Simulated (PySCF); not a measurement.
# The cost of calculations on C8H10F2

C8H10F2 (SMILES C=CC1(F)CCCC=C1F) has 20 atoms, and is taken here as neutral and with spin multiplicity 1. A run at the ωB97X/6-31+G* level (200 basis functions) took 19 s in PySCF, on 1 thread of an AMD EPYC 7B13 (Zen 3). Every run below took under a minute.

Neighbour distances: C–F 1.34 to 1.39 Å, C–C 1.32 to 1.53 Å, C–H 1.08 to 1.10 Å. NMR calculation, run with PySCF 2.14.0 (with in-house routines). Settings: def2-SVP (190 functions); density fitting. B97-2 took 18 s on 1 thread of an AMD EPYC 7B13 (Zen 3). Result: mean C shielding 107.8 ppm, mean H shielding 28.49 ppm, HOMO–LUMO gap 7.01 eV.

The geometry is the same as above. Single point, computed with PySCF 2.14.0 (with in-house routines). Settings: 6-31+G* (200 functions); density fitting. ωB97X took 19 s on 1 thread of an AMD EPYC 7B13 (Zen 3). Result: energy −510.40927 hartree, HOMO–LUMO gap 11.56 eV, dipole 2.78 D.

Each time is the wall time of a single run on a host shared with other jobs, which makes it rough. The results hold for the settings shown, and need not be converged.
